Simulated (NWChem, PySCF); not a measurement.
# What HF and MN12-L cost for C2HBBr

C2HBBr (SMILES C#C[B]Br) has 5 atoms, and is taken here as neutral and with spin multiplicity 2. A run at the MN12-L-D3(BJ)/ADZP level (140 basis functions) took 52 s in PySCF, on 1 thread of an Arm Neoverse V2.

Neighbour distances: B–Br 1.84 Å, C–C 1.22 Å, B–C 1.44 Å, C–H 1.05 Å. Single points with forces, computed with NWChem 7.3.0. Settings: unrestricted. Each one ran with 1 thread of an Intel Xeon 6975P-C (Granite Rapids).
- HF (3-21G, 51 functions): 8.7 s; energy −2660.40130 hartree, dipole 1.94 D
- B3LYP (6-31G*; Cartesian functions): 35 s; energy −2675.44384 hartree

No ratio is drawn from the two times, since the runs differ in settings. ⟨S²⟩ of the unrestricted determinant reaches 0.96, against 0.75 for a pure spin state.

The geometry is the same as above. Single points, run with PySCF 2.14.0. Settings: unrestricted. Each one ran with 1 thread of an Arm Neoverse V2.
- MN12-L-D3(BJ) (ADZP, 140 functions): 52 s; energy −2674.56031 hartree, dipole 1.34 D
- HSE12-D4 (STO-6G, 34 functions; density fitting with def2-universal-jkfit): 17 s; energy −2662.03375 hartree, dipole 0.72 D

No ratio is drawn from the two times, since the runs differ in settings.

The MN12-L-D3(BJ)/ADZP run was launched with `OMP_NUM_THREADS=1 python input.py`.

Times are wall-clock times, each measured once on a host shared with other jobs, which makes it rough. The results hold for the settings shown, and need not be converged.
